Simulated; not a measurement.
How long does CCSD(T) take for Mg2Al2?

Mg2Al2 has 4 atoms, and is taken here as neutral and with spin multiplicity 3, which need not be its ground state. A run at the CCSD(T)/def2-TZVPP level (148 basis functions) needed 1.7 min, on 2 threads of an Intel Xeon Platinum 8488C (Sapphire Rapids), building on an earlier run. Every run below took under five minutes.

Neighbour distances: Al–Al 2.56 Å, Mg–Al 2.75 to 3.06 Å, Mg–Mg 3.30 Å. Single points, computed with an electronic-structure code. Settings: unrestricted; no search from other starts; started from an earlier run. Each run used 2 threads of an Intel Xeon Platinum 8488C (Sapphire Rapids).

Method      Basis                       Energy (hartree)  Correlation energy (hartree)  Wall time  Notes
LDA         def2-TZVP (138 functions)   −881.01248        –                             2.2 s
PBE-D4      def2-TZVP (138 functions)   −884.48025        –                             3.9 s
B97M-V      def2-TZVP (138 functions)   −884.77025        –                             11 s
r²SCAN-D4   def2-TZVP (138 functions)   −884.87278        –                             11 s
HF          def2-TZVP (138 functions)   −883.00871        –                             9.5 s
HSE06-D4    def2-TZVP (138 functions)   −884.52988        –                             5.5 s
PBE0-D4     def2-TZVP (138 functions)   −884.55160        –                             7.5 s
r²SCANh-D4  def2-TZVP (138 functions)   −884.86394        –                             11 s
B2PLYP      def2-TZVP (138 functions)   −884.60519        –                             9.5 s      12 frozen orbitals
MP2         def2-TZVP (138 functions)   −883.51159        −0.50286                      4.6 s      12 frozen orbitals
RPA@PBE     def2-TZVP (138 functions)   −883.82939        −0.86015                      5.5 s      12 frozen orbitals
CCSD(T)     def2-TZVPP (148 functions)  −883.57896        −0.57013                      1.7 min    12 frozen orbitals

No ratio to PBE-D4/def2-TZVP is drawn for the higher levels, because of different settings or a start from an earlier run. ⟨S²⟩ of the unrestricted determinant reaches 2.44, against 2.00 for a pure spin state. The T1 diagnostic reaches 0.049, so coupled cluster is less dependable here than usual.

The CCSD(T)/def2-TZVPP run was launched with:
    dft run in.yaml --threads 2 --pin off --events-out ev --progress --plain --max-ram 4352MiB

Each time is the wall time of a single run on a shared host, where other jobs can slow it. The times of the program are those of a development build of December 2026. The results hold for the settings shown, and need not be converged.
